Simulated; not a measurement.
# What BLYP and CCSD(T) cost for FeB6

FeB6 has 7 atoms, and is taken here with a charge of −1 and with spin multiplicity 2. A run at the CCSD(T)/def2-SVPD level (154 basis functions) took 50 s, on 4 threads of an Intel Xeon 6975P-C (Granite Rapids), building on an earlier run.

Neighbour distances: Fe–B 2.07 to 2.25 Å, B–B 1.58 to 1.93 Å. Single points, run with an electronic-structure code. Settings: unrestricted; no search from other starts; started from an earlier run. Each one ran with 4 threads of an Intel Xeon 6975P-C (Granite Rapids).

| Method | Basis | Energy (hartree) | Correlation energy (hartree) | Wall time | Notes |
| --- | --- | --- | --- | --- | --- |
| BLYP-D4 | def2-TZVPD (270 functions) | −1412.72107 | – | 12 s |  |
| revPBE-D4 | def2-TZVPD (270 functions) | −1412.62595 | – | 6.5 s |  |
| r²SCAN-D4 | def2-TZVPD (270 functions) | −1412.60847 | – | 8.0 s |  |
| PBE0-D4 | def2-TZVPD (270 functions) | −1412.26527 | – | 15 s |  |
| ωB97X-V | def2-TZVPD (270 functions) | −1412.47307 | – | 48 s |  |
| MP2 | def2-TZVPD (270 functions) | −1411.39507 | −1.15670 | 15 s | 11 frozen orbitals |
| CCSD(T) | def2-SVPD (154 functions) | −1410.89995 | −0.97385 | 50 s | 11 frozen orbitals |

No ratio to BLYP-D4/def2-TZVPD is drawn for the higher levels, because of different settings or a start from an earlier run. The highest filled level lies above zero in at least one run, where the extra charge is then held only by the finite basis. ⟨S²⟩ of the unrestricted determinant reaches 2.95, against 0.75 for a pure spin state. The T1 diagnostic reaches 0.055, so coupled cluster is less dependable here than usual.

The CCSD(T)/def2-SVPD run was launched with `dft run in.yaml --threads 4 --pin off --events-out ev --progress --plain --max-ram 4787MiB`.

Times are wall-clock times, each measured once on a shared host, where other jobs can slow it. The program was a development build of December 2026, and later builds may differ in speed. Results belong to these settings; their convergence is not shown here.
